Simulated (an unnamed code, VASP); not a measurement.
# LuAsF6 at 2 levels of theory: results, times and hardware

The system is a crystal of composition LuAsF6. A relaxation of cell and atoms at the r²SCAN+rVV10 level (8 atoms, 6×6×6 k mesh) needed 36 s in the unnamed code, on 4 threads of an Arm Neoverse V1.

Starting cell: 8 atoms, space group R-3m, edges of 4.580 Å, angles of 94.4°, 11.90 Å³ per atom. Relaxation of cell and atoms, run with the unnamed code. Settings: plane waves to 500 eV with PAW; a 6×6×6 k mesh; no spin polarisation. r²SCAN+rVV10 took 36 s on 4 threads of an Arm Neoverse V1. Result: relaxed volume 11.77 Å³/atom, gap 4.29 eV.

The cell is the same as at the start above. Single point with forces and stress, run with VASP 6.6.1. Settings: plane waves to 600 eV with PAW (As, F, Lu); a 4×4×4 k mesh; no spin polarisation; PBEsol, with 1 MPI rank on an Intel Xeon. Result: gap 3.85 eV, pressure −0.1 GPa, largest force 0.017 eV/Å.

The r²SCAN+rVV10 run was launched with `dft run input.yaml --threads 4 --pin off --max-ram 4608MiB --backend cpu --events-out ev --progress --plain --runs-dir out`.

Each time is the wall time of a single run on a shared host, where other jobs can slow it. The times of the unnamed code are those of a development build of December 2026. Gaps are read on the k mesh, which can miss the band edges. The results hold for the settings shown, and need not be converged.
